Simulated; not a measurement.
# What HF and r²SCAN cost for Si2NH2

Si2NH2 (SMILES [SiH]N=[SiH]) has 5 atoms, and is taken here as neutral and with spin multiplicity 2. A run at the r²SCAN-D4/def2-SVP level (60 basis functions) finished in 4.5 s, on 1 thread of an Intel Xeon at 2.5 GHz (Skylake/Cascade Lake). Every run below took under ten seconds.

Neighbour distances: Si–N 1.65 Å, Si–H 1.49 Å. Single points, run with an electronic-structure code. Settings: unrestricted. Each one ran with 1 thread of an Intel Xeon at 2.5 GHz (Skylake/Cascade Lake).
- r²SCAN-D4 (def2-SVP, 60 functions; no search from other starts): 4.5 s; energy −634.53595 hartree
- HF (STO-3G, 25 functions): 0.88 s; energy −625.99234 hartree

No cost ratio is given, since the runs differ in settings. ⟨S²⟩ of the unrestricted determinant reaches 0.95, against 0.75 for a pure spin state.

The r²SCAN-D4/def2-SVP run was launched with `dft run input.yaml --threads 1 --pin off --max-ram 2610MiB --events-out events.jsonl --progress --plain --runs-dir runs`.

Each time is the wall time of a single run on a host shared with other jobs, which makes it rough. The program was a development build of December 2026, and later builds may differ in speed. Unless noted, its times include a search for a lower state from other starts. Results belong to these settings; their convergence is not shown here.
